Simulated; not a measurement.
How long does MP2 take for SnNH4F?

SnNH4F has 7 atoms, and is taken here with a charge of −1 and with spin multiplicity 2. A run at the MP2/def2-TZVP level (136 basis functions) needed 4.2 s, on 1 thread of an Arm Neoverse V2.

Neighbour distances: Sn–F 2.03 Å, Sn–N 2.23 Å, Sn–H 1.78 to 1.88 Å, N–H 1.03 Å. Single points, run with an electronic-structure code. Settings: def2-TZVP (136 functions); unrestricted; core potential. Each one ran with 1 thread of an Arm Neoverse V2.

Method   Energy (hartree)  Correlation energy (hartree)  Wall time  Notes
PBE      −371.22814        –                             4.2 s
HF       −369.62921        –                             2.3 s
B3LYP    −371.47665        –                             5.4 s
ωB97M-V  −371.28568        –                             21 s
MP2      −370.43326        −0.80405                      4.2 s      6 frozen orbitals

No ratio to PBE is drawn for B3LYP, ωB97M-V or MP2, because of searches for a lower state.

The MP2 run was launched with:
    dft run run.yaml --threads 1 --pin off --max-ram 3480MiB --events-out events.jsonl --progress --plain --runs-dir runs

Times are wall-clock times, each measured once on a shared host, where other jobs can slow it. The times of the program are those of a development build of December 2026. Unless noted, its times include a search for a lower state from other starts. Results belong to these settings; their convergence is not shown here.
